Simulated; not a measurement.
# Timings for C45H35F3OS6: PBE, MP2 and more

C45H35F3OS6 (SMILES COc1ccc(-c2cc(C)c(-c3cc(C)c(-c4cc(C)c(-c5cc(C)c(-c6cc(C)c(-c7cc(C)c(-c8ccc(C(F)=C(F)F)cc8)s7)s6)s5)s4)s3)s2)cc1) has 90 atoms, and is taken here as neutral and with spin multiplicity 1. A run at the MP2/def2-SVP level (969 basis functions) finished in 40 s, on one NVIDIA H100 GPU and 11 threads of an AMD EPYC 7R13 (Zen 3), building on an earlier run. Every run below took under a minute.

Neighbour distances include: C–S 1.75 to 1.76 Å, C–F 1.32 to 1.36 Å, C–O 1.36 to 1.41 Å, C–C 1.36 to 1.50 Å. Single points, computed with an electronic-structure code. Settings: no search from other starts. Each run used one NVIDIA H100 GPU and 11 threads of an AMD EPYC 7R13 (Zen 3).

| Method | Basis | Energy (hartree) | Correlation energy (hartree) | HOMO–LUMO gap (eV) | Dipole (D) | Wall time | Notes |
| --- | --- | --- | --- | --- | --- | --- | --- |
| PBE-D4 | def2-TZVP (1951 functions) | −4497.18680 | – | 1.38 | – | 20 s | density fitting; started from an earlier run |
| r²SCAN-D4 | def2-TZVP (1951 functions) | −4499.37133 | – | 1.48 | 6.57 | 21 s | density fitting; started from an earlier run; also forces |
| HF | 6-31G (589 functions) | −4481.53880 | – | 6.69 | – | 7.5 s | density fitting |
| B3LYP-D4 | 6-31G (589 functions) | −4499.21151 | – | 2.34 | – | 13 s | density fitting |
| PBE0-D4 | def2-TZVP (1951 functions) | −4497.47826 | – | 2.54 | 6.27 | 33 s | density fitting; started from an earlier run; also forces |
| MP2 | def2-SVP (969 functions) | −4487.84920 | −7.50876 | – | – | 40 s | 79 frozen orbitals; started from an earlier run |

No ratio to PBE-D4/def2-TZVP is drawn for the higher levels, since the runs differ in settings.

The MP2/def2-SVP run was launched with `dft run in.yaml --threads 11 --pin off --events-out ev --progress --plain --max-ram 174080MiB --backend cuda --devices 0, --max-vram 75GiB`.

Times are wall-clock times, each measured once on a shared host, where other jobs can slow it. The program was a development build of December 2026, and later builds may differ in speed. The results hold for the settings shown, and need not be converged.
